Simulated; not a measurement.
# Timings for MgAg: PBE and r²SCAN

The system is a crystal of composition MgAg. A run at the r²SCAN level (4 atoms, 16×16×16 k mesh) needed 2.9 min, on 1 thread of an AMD EPYC 9R45 (Zen 5). Every run below took under five minutes.

Cell: 4 atoms, space group I4_1/amd, edges of 5.335 Å, angles of 135.3°, 135.2° and 65.1°, 18.55 Å³ per atom. Single points with forces, stress, bands on a path, DOS, Bader charges, populations and fields on a grid, computed with an electronic-structure code. Settings: a 16×16×16 k mesh; no spin polarisation. Each run used 1 thread of an AMD EPYC 9R45 (Zen 5).
- PBE (plane waves to 420 eV with PAW): 83 s; no gap, pressure 0.0 GPa
- r²SCAN (plane waves to 500 eV with PAW): 2.9 min; no gap, pressure −1.9 GPa

No cost ratio is given, since the runs differ in settings.

The r²SCAN run was launched with `dft run input.yaml --threads 1 --pin off --max-ram 2560MiB --backend cpu --events-out ev --progress --plain --runs-dir out`.

Each time is the wall time of a single run on a shared host, where other jobs can slow it. The program was a development build of December 2026, and later builds may differ in speed. Results belong to these settings; their convergence is not shown here.
